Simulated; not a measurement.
# The cost of calculations on NO2

NO2 (SMILES [N]1OO1) has 3 atoms, and is taken here as neutral and with spin multiplicity 2. A run at the CCSD(T)/def2-TZVPP level (93 basis functions) took 6.9 s, on 2 threads of an Intel Xeon Platinum 8259CL (Cascade Lake). Every run below took under ten seconds.

Neighbour distances: O–O 1.49 Å, N–O 1.37 Å. Single points, run with an electronic-structure code. Settings: unrestricted. Each one ran with 2 threads of an Intel Xeon Platinum 8259CL (Cascade Lake).
- PBE0 (def2-TZVPD, 117 functions; also forces): 1.7 s; energy −204.82485 hartree, dipole 0.18 D
- CCSD(T) (def2-TZVPP, 93 functions; 3 frozen orbitals): 6.9 s; energy −204.68659 hartree, correlation energy −0.68012 hartree

No ratio is drawn from the two times, since the runs differ in settings. ⟨S²⟩ of the unrestricted determinant reaches 1.00, against 0.75 for a pure spin state. The T1 diagnostic reaches 0.052, so coupled cluster is less dependable here than usual.

Another geometry was used too. Neighbour distances: O–O 1.42 Å, N–O 1.33 Å. Single point, run with an electronic-structure code. Settings: def2-SVP (42 functions); unrestricted; no search from other starts. r²SCAN-D4 took 0.73 s on 2 threads of an Intel Xeon Platinum 8259CL (Cascade Lake). Result: energy −204.68552 hartree.

The CCSD(T)/def2-TZVPP run was launched with `dft run input.yaml --threads 2 --pin off --max-ram 4350MiB --events-out events.jsonl --progress --plain --runs-dir runs`.

Each time is the wall time of a single run on a shared host, where other jobs can slow it. The times of the program are those of a development build of December 2026. Unless noted, its times include a search for a lower state from other starts. Results belong to these settings; their convergence is not shown here.
